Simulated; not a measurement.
HfH3SeO2F: results and run times by method

HfH3SeO2F (SMILES [OH][Hf]([OH])([F])[SeH]) has 8 atoms, and is taken here as neutral and with spin multiplicity 1. A run at the CCSD(T)/def2-TZVPP level (239 basis functions) took 4.1 min, on 4 threads of an Intel Xeon Platinum 8259CL (Cascade Lake). Every run below took under five minutes.

Neighbour distances include: Hf–Se 2.60 Å, Hf–F 1.91 Å, Hf–O 1.90 to 1.91 Å, Se–H 1.47 Å. Single points, run with an electronic-structure code. Settings: core potential. Each run used 4 threads of an Intel Xeon Platinum 8259CL (Cascade Lake).

Method      Basis                       Energy (hartree)  Correlation energy (hartree)  HOMO–LUMO gap (eV)  Dipole (D)  Wall time  Notes
LDA         def2-TZVPP (239 functions)  −2696.82146       –                             4.38                –           1.9 s
revPBE-D4   def2-TZVPP (239 functions)  −2701.84758       –                             4.47                –           2.9 s
B97M-V      def2-TZVPP (239 functions)  −2701.55596       –                             4.97                –           11 s
r²SCAN-D4   def2-TZVPP (239 functions)  −2701.97432       –                             4.96                3.58        6.5 s      also forces
HSE06-D4    def2-TZVPP (239 functions)  −2701.51136       –                             5.68                –           5.5 s
PBE0-D4     def2-TZVPP (239 functions)  −2701.52056       –                             6.45                –           4.9 s
r²SCAN0-D4  def2-TZVPP (239 functions)  −2701.88235       –                             6.79                –           8.0 s
PBE-QIDH    def2-TZVPP (239 functions)  −2701.09065       –                             –                   –           8.0 s      12 frozen orbitals
MP2         def2-QZVPP (431 functions)  −2700.44937       −1.74638                      –                   –           22 s       12 frozen orbitals
RPA@PBE     def2-TZVPP (239 functions)  −2700.53960       −1.98292                      –                   –           8.5 s      12 frozen orbitals
CCSD(T)     def2-TZVPP (239 functions)  −2700.02336       −1.38026                      –                   –           4.1 min    12 frozen orbitals

At the same numerical settings on the same kind of machine, PBE-QIDH/def2-TZVPP took about 4.2 times as long as LDA/def2-TZVPP, RPA@PBE/def2-TZVPP about 4.5 times and CCSD(T)/def2-TZVPP about 130 times. No ratio to LDA/def2-TZVPP is drawn for r²SCAN-D4/def2-TZVPP or MP2/def2-QZVPP, since the runs differ in settings.

The CCSD(T)/def2-TZVPP run was launched with:
    dft run in.yaml --threads 4 --pin off --events-out ev --progress --plain --max-ram 10444MiB

Each time is the wall time of a single run on a shared host, where other jobs can slow it. The times of the program are those of a development build of December 2026. Unless noted, its times include a search for a lower state from other starts. The results hold for the settings shown, and need not be converged.
